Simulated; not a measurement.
# The cost of calculations on CH3BSSi

CH3BSSi has 7 atoms, and is taken here as neutral and with spin multiplicity 1. A run at the CCSD(T)/def2-TZVPP level (188 basis functions) finished in 46 s, on 2 threads of an Arm Neoverse V1. Every run below took under a minute.

Neighbour distances include: Si–S 1.95 Å, Si–C 1.82 Å, B–C 1.37 Å, Si–H 1.49 Å. Single points, run with an electronic-structure code. Settings: def2-TZVPP (188 functions). Each one ran with 2 threads of an Arm Neoverse V1.

| Method | Energy (hartree) | Correlation energy (hartree) | HOMO–LUMO gap (eV) | Wall time | Notes |
| --- | --- | --- | --- | --- | --- |
| PBE-D4 | −752.04518 | – | – | 2.3 s |  |
| r²SCAN-D4 | −752.36196 | – | – | 4.5 s |  |
| B3LYP-D4 | −752.51005 | – | – | 2.9 s |  |
| PBE0-D4 | −752.11142 | – | 4.43 | 3.2 s |  |
| ωB97M-V | −752.38298 | – | – | 9.5 s |  |
| CCSD(T) | −751.37344 | −0.59642 | – | 46 s | 12 frozen orbitals |

On like hardware and at like settings, r²SCAN-D4 took about 2.0 times as long as PBE-D4, ωB97M-V about 4.2 times and CCSD(T) about 20 times.

The CCSD(T) run was launched with `dft run in.yaml --threads 2 --pin off --events-out ev --progress --plain --max-ram 4352MiB`.

Times are wall-clock times, each measured once on a host shared with other jobs, which makes it rough. The times of the program are those of a development build of December 2026. Unless noted, its times include a search for a lower state from other starts. Results belong to these settings; their convergence is not shown here.
